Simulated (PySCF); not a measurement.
# The cost of calculations on C5H8NO2

C5H8NO2 (SMILES CC(=O)C=C([O-])CN) has 16 atoms, and is taken here with a charge of −1 and with spin multiplicity 1. A TDDFT calculation at the PBE0/def2-SVPD level (230 basis functions) needed 39 s in PySCF, on 1 thread of an Arm Neoverse V1.

Neighbour distances include: C–O 1.25 Å, C–N 1.46 Å, C–C 1.40 to 1.54 Å, N–H 1.02 Å. TDDFT calculations with polarisability, run with PySCF 2.14.0 (with in-house routines). Settings: def2-SVPD (230 functions); density fitting. Hardware for each run: 1 thread of an Arm Neoverse V1.
- PW91 (3 singlets and 5 triplets; Tamm–Dancoff): 48 s; lowest singlet excitation 3.57 eV, HOMO–LUMO gap 3.39 eV
- PBE0 (6 singlets and 2 triplets): 39 s; lowest singlet excitation 4.17 eV, HOMO–LUMO gap 5.39 eV

No cost ratio is given, since the runs differ in settings.

Each time is the wall time of a single run on a host shared with other jobs, which makes it rough. The results hold for the settings shown, and need not be converged.
